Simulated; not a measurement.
# The cost of calculations on C3H4FNa

C3H4FNa has 9 atoms, and is taken here as neutral and with spin multiplicity 1. A run at the r²SCAN-D4/def2-SVP level (91 basis functions) finished in 2.3 s, on 1 thread of an Intel Xeon Platinum 8259CL (Cascade Lake). Every run below took under ten seconds.

Neighbour distances include: Na–F 2.13 Å, Na–C 2.24 to 2.99 Å, C–F 1.43 Å, C–C 1.48 to 1.52 Å. Single points, run with an electronic-structure code. Hardware for each run: 1 thread of an Intel Xeon Platinum 8259CL (Cascade Lake).

| Method | Basis | Energy (hartree) | Wall time | Notes |
| --- | --- | --- | --- | --- |
| r²SCAN-D4 | def2-SVP (91 functions) | −378.43268 | 2.3 s | no search from other starts |
| HF | STO-3G (33 functions) | −372.37387 | 0.26 s |  |

No ratio is drawn from the two times, since the runs differ in settings.

The r²SCAN-D4/def2-SVP run was launched with `dft run input.yaml --threads 1 --pin off --max-ram 2610MiB --events-out events.jsonl --progress --plain --runs-dir runs`.

Times are wall-clock times, each measured once on a host shared with other jobs, which makes it rough. The program was a development build of December 2026, and later builds may differ in speed. Unless noted, its times include a search for a lower state from other starts. The results hold for the settings shown, and need not be converged.
